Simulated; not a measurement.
# InGeSiH2 at 2 levels of theory: results, times and hardware

InGeSiH2 has 5 atoms, and is taken here with a charge of +1 and with spin multiplicity 1. A run at the r²SCAN-D4/def2-SVP level (86 basis functions) needed 5.1 s, on 1 thread of an Arm Neoverse N1. Every run below took under ten seconds.

Neighbour distances: In–Ge 2.96 Å, In–Si 2.86 Å, Ge–H 1.64 Å, Si–H 1.52 Å. Single points, computed with an electronic-structure code. Each one ran with 1 thread of an Arm Neoverse N1.
- r²SCAN-D4 (def2-SVP, 86 functions; no search from other starts; core potential): 5.1 s; energy −2557.16561 hartree, HOMO–LUMO gap 1.01 eV
- HF (STO-3G, 56 functions): 2.3 s; energy −8021.13494 hartree

No cost ratio is given, since the runs differ in settings.

The r²SCAN-D4/def2-SVP run was launched with `dft run input.yaml --threads 1 --pin off --max-ram 2610MiB --events-out events.jsonl --progress --plain --runs-dir runs`.

Each time is the wall time of a single run on a shared host, where other jobs can slow it. The times of the program are those of a development build of December 2026. Unless noted, its times include a search for a lower state from other starts. The results hold for the settings shown, and need not be converged.
